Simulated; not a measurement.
# Na3ScCl6: results and run times by method

The system is a crystal of composition Na3ScCl6. A run at the r²SCAN level (20 atoms, 5×4×3 k mesh) finished in 2.5 min, on 1 thread of an Arm Neoverse V2. Every run below took under five minutes.

Cell: 20 atoms, space group P2_1/c, edges of 6.649, 7.131 and 11.835 Å, angles of 90°, 123.6° and 90°, 23.38 Å³ per atom. Single points with forces, stress, populations and field gradients, run with an electronic-structure code. Settings: a 5×4×3 k mesh; no spin polarisation. Hardware for each run: 1 thread of an Arm Neoverse V2.
- PBE (plane waves to 420 eV with PAW; also fields on a grid): 77 s; gap 4.01 eV, pressure 1.2 GPa, largest force 0.052 eV/Å
- r²SCAN (plane waves to 500 eV with PAW): 2.5 min; gap 4.47 eV, pressure 0.1 GPa, largest force 0.046 eV/Å

No ratio is drawn from the two times, since the runs differ in settings.

The r²SCAN run was launched with `dft run input.yaml --threads 1 --pin off --max-ram 2560MiB --backend cpu --events-out ev --progress --plain --runs-dir out`.

Each time is the wall time of a single run on a shared host, where other jobs can slow it. The program was a development build of December 2026, and later builds may differ in speed. Gaps are read on the k mesh, which can miss the band edges. Results belong to these settings; their convergence is not shown here.
